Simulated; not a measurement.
# YZn47O47: results and run times by method

The system is a supercell of composition YZn47O47 with a charge of +1 per cell. A run at the HSE06 level (95 atoms, 1×1×1 shifted k mesh) needed 37 s, on one NVIDIA GB200 GPU and 8 threads of an Arm Neoverse V2. Every run below took under a minute.

Cell: 95 atoms, edges of 9.690, 11.189 and 10.429 Å, angles of 90°, 11.90 Å³ per atom. Single point with forces, populations and analysis of states, computed with an electronic-structure code. Settings: plane waves to 420 eV with PAW; a 1×1×1 shifted k mesh; no spin polarisation; symmetry off. HSE06 took 37 s on one NVIDIA GB200 GPU and 8 threads of an Arm Neoverse V2. Result: gap 2.91 eV, largest force 0.196 eV/Å.

Starting cell: 95 atoms, edges of 9.690, 11.189 and 10.429 Å, angles of 90°, 11.90 Å³ per atom. Its atoms' positions may differ from those above. Relaxation of the atoms, run with an electronic-structure code. Further output: populations. Settings: plane waves to 420 eV with PAW; a 1×1×1 shifted k mesh; no spin polarisation; symmetry off. PBEsol took 6.8 s on one NVIDIA GB200 GPU and 8 threads of an Arm Neoverse V2. Result: gap 1.68 eV.

The HSE06 run was launched with `dft run in.yaml --threads 8 --pin off --max-ram 118750MiB --runs-dir r --events-out ev --progress --plain --backend cuda --devices 0, --max-vram 170GiB`.

Each time is the wall time of a single run on a shared host, where other jobs can slow it. Other jobs may have used the GPU too. The program was a development build of December 2026, and later builds may differ in speed. Gaps lie between the cell's highest filled and lowest empty level on the k mesh. Results belong to these settings; their convergence is not shown here.
